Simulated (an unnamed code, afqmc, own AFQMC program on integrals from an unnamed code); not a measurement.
NH3F at 14 levels of theory: results, times and hardware

NH3F has 5 atoms, and is taken here as neutral and with spin multiplicity 2. A run at the AFQMC/CISD/cc-pVTZ level (102 basis functions) finished in afqmc, on one NVIDIA H100 GPU and 2 threads of an AMD EPYC 7R13 (Zen 3), building on an earlier run.

Neighbour distances: F–H 1.00 Å, N–H 1.01 to 1.14 Å. The geometry need not be a minimum. Single points, run with the unnamed code.

Method         Basis                       Energy (hartree)  Correlation energy (hartree)  Dipole (D)  Wall time  Hardware                                           Notes
PBE            cc-pVDZ (43 functions)      −156.13445        –                             –           1.9 s      1 thread, Arm Neoverse V2                          unrestricted
revPBE         cc-pVDZ (43 functions)      −156.25141        –                             –           2.0 s      1 thread, Arm Neoverse V2                          unrestricted
r²SCAN         cc-pVDZ (43 functions)      −156.23138        –                             3.51        1.8 s      1 thread, Arm Neoverse V2                          unrestricted; also forces
HF             cc-pVDZ (43 functions)      −155.54503        –                             –           0.74 s     1 thread, Arm Neoverse V2                          unrestricted
B3LYP          cc-pVDZ (43 functions)      −156.30048        –                             –           0.93 s     1 thread, Arm Neoverse V2                          unrestricted
HSE06          cc-pVDZ (43 functions)      −156.13358        –                             –           1.1 s      1 thread, Arm Neoverse V2                          unrestricted
ωB97M-V        cc-pVDZ (43 functions)      −156.23449        –                             3.63        4.5 s      1 thread, Arm Neoverse V2                          unrestricted; also forces
B2PLYP         cc-pVDZ (43 functions)      −156.16434        –                             –           1.1 s      1 thread, Arm Neoverse V2                          2 frozen orbitals; unrestricted
MP2            cc-pVDZ (43 functions)      −155.90264        −0.36284                      –           0.36 s     1 thread, Arm Neoverse V2                          2 frozen orbitals; restricted open-shell
RPA@PBE        cc-pVDZ (43 functions)      −156.09811        −0.58116                      –           2.2 s      1 thread, Arm Neoverse V2                          2 frozen orbitals; unrestricted
MRCISD+Q(3,3)  cc-pVDZ (43 functions)      −155.92828        –                             –           1.0 s      1 thread, Arm Neoverse V2                          frozen core; restricted open-shell
CCSD(T)        cc-pVDZ (43 functions)      −155.93275        −0.38772                      –           6.0 s      1 thread, Arm Neoverse V2                          2 frozen orbitals; unrestricted; also forces
CCSD(T)        def2-QZVPP (204 functions)  −156.16037        −0.54070                      –           9.0 s      1 × NVIDIA H100 + 1 thread, AMD EPYC 7R13 (Zen 3)  2 frozen orbitals; unrestricted
CCSDT(Q)       cc-pVDZ (43 functions)      −155.93406        −0.38903                      –           51 s       1 thread, Arm Neoverse V2                          2 frozen orbitals; unrestricted

No ratio to PBE/cc-pVDZ is drawn for the higher levels, because of different hardware or settings or searches for a lower state. Some correlated runs don't start from the lowest Hartree–Fock determinant. CCSDT(Q)/cc-pVDZ lies 1.31 millihartree below CCSD(T)/cc-pVDZ.

The geometry is the same as above. Single point, computed with afqmc (an in-house AFQMC program). Settings: cc-pVTZ (102 functions); unrestricted; 15 correlated electrons; integrals made beforehand. AFQMC/CISD (phaseless, with the CISD trial state; statistical error 0.23 millihartree) result: energy −156.10565 hartree.

A busy host probably lengthened the run of AFQMC/CISD.

The AFQMC/CISD/cc-pVTZ run was launched with:
    afqmc ham --method phaseless --trial cisd --walkers 900 --populations 20 --least-time 60 --time-step 0.005 --steps-per-block 50 --equilibration-blocks 28 --max-blocks 4000 --target-error 0.00023 --factor-cut 1e-05 --start spin_pure --seed 9599 --release-times 0.24,0.51,0.99,1.5 --release-step 0.03 --release-every 4 --taylor-order 6

Each time is the wall time of a single run on a shared host, where other jobs can slow it. Other jobs may have used the GPU too. The times of the unnamed code are those of a development build of December 2026. Unless noted, its times include a search for a lower state from other starts. The results hold for the settings shown, and need not be converged.
